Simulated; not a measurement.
# What r²SCAN and CCSD(T) cost for C4H5NO2

C4H5NO2 (SMILES CC1=NOC(=O)C1) has 12 atoms, and is taken here as neutral and with spin multiplicity 1. A run at the CCSD(T)/def2-SVP level (123 basis functions) took 53 s, on 2 threads of an Intel Xeon at 2.5 GHz (Skylake/Cascade Lake). Every run below took under a minute.

Neighbour distances include: N–O 1.42 Å, C–O 1.20 to 1.39 Å, C–N 1.30 Å, C–C 1.49 to 1.52 Å. Single points, run with an electronic-structure code. Hardware for each run: 2 threads of an Intel Xeon at 2.5 GHz (Skylake/Cascade Lake).

| Method | Basis | Energy (hartree) | Correlation energy (hartree) | Wall time | Notes |
| --- | --- | --- | --- | --- | --- |
| MP2 | def2-TZVPP (287 functions) | −359.95171 | −1.30382 | 30 s | 7 frozen orbitals |
| CCSD(T) | def2-SVP (123 functions) | −359.36252 | −1.13699 | 53 s | 7 frozen orbitals |

No ratio is drawn from the two times, since the runs differ in settings.

Another geometry was used too. Neighbour distances include: N–O 1.38 Å, C–O 1.19 to 1.36 Å, C–N 1.27 Å, C–C 1.48 to 1.52 Å. Single point, computed with an electronic-structure code. Settings: def2-SVP (123 functions); no search from other starts. r²SCAN-D4 took 4.5 s on 2 threads of an Intel Xeon at 2.5 GHz (Skylake/Cascade Lake). Result: energy −360.13050 hartree, HOMO–LUMO gap 4.84 eV.

The CCSD(T)/def2-SVP run was launched with `dft run input.yaml --threads 2 --pin off --max-ram 5220MiB --events-out events.jsonl --progress --plain --runs-dir runs`.

Times are wall-clock times, each measured once on a shared host, where other jobs can slow it. The program was a development build of December 2026, and later builds may differ in speed. Unless noted, its times include a search for a lower state from other starts. Results belong to these settings; their convergence is not shown here.
